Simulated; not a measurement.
# C5H4Cl3FTi at 7 levels of theory: results, times and hardware

C5H4Cl3FTi has 14 atoms, and is taken here as neutral and with spin multiplicity 1. A run at the MP2/def2-TZVP level (366 basis functions) needed 23 s, on 4 threads of an Arm Neoverse V1, building on an earlier run.

Neighbour distances include: Ti–Cl 2.21 to 2.22 Å, Ti–C 2.34 to 2.43 Å, C–F 1.33 Å, C–C 1.42 to 1.43 Å. Single points, computed with an electronic-structure code. Settings: no search from other starts. Each one ran with 4 threads of an Arm Neoverse V1.

| Method | Basis | Energy (hartree) | Correlation energy (hartree) | HOMO–LUMO gap (eV) | Dipole (D) | Wall time | Notes |
| --- | --- | --- | --- | --- | --- | --- | --- |
| PBE-D4 | def2-TZVP (366 functions) | −2522.13951 | – | 2.78 | – | 9.5 s | started from an earlier run |
| r²SCAN-D4 | def2-TZVP (366 functions) | −2522.98095 | – | 3.04 | 4.23 | 23 s | started from an earlier run; also forces |
| HF | def2-TZVP (366 functions) | −2518.33892 | – | 11.20 | – | 20 s | started from an earlier run |
| B3LYP-D4 | 6-31G (128 functions) | −2522.92218 | – | 4.27 | – | 5.5 s |  |
| PBE0-D4 | def2-TZVP (366 functions) | −2522.26224 | – | 4.79 | – | 23 s | started from an earlier run |
| ωB97X-V | def2-TZVP (366 functions) | −2522.80103 | – | 9.03 | – | 43 s | started from an earlier run |
| MP2 | def2-TZVP (366 functions) | −2520.36046 | −2.02151 | – | – | 23 s | 26 frozen orbitals; started from an earlier run |

No ratio to PBE-D4/def2-TZVP is drawn for the higher levels, because of different settings or a start from an earlier run.

The MP2/def2-TZVP run was launched with `dft run in.yaml --threads 4 --pin off --events-out ev --progress --plain --max-ram 6963MiB`.

Times are wall-clock times, each measured once on a host shared with other jobs, which makes it rough. The program was a development build of December 2026, and later builds may differ in speed. The results hold for the settings shown, and need not be converged.
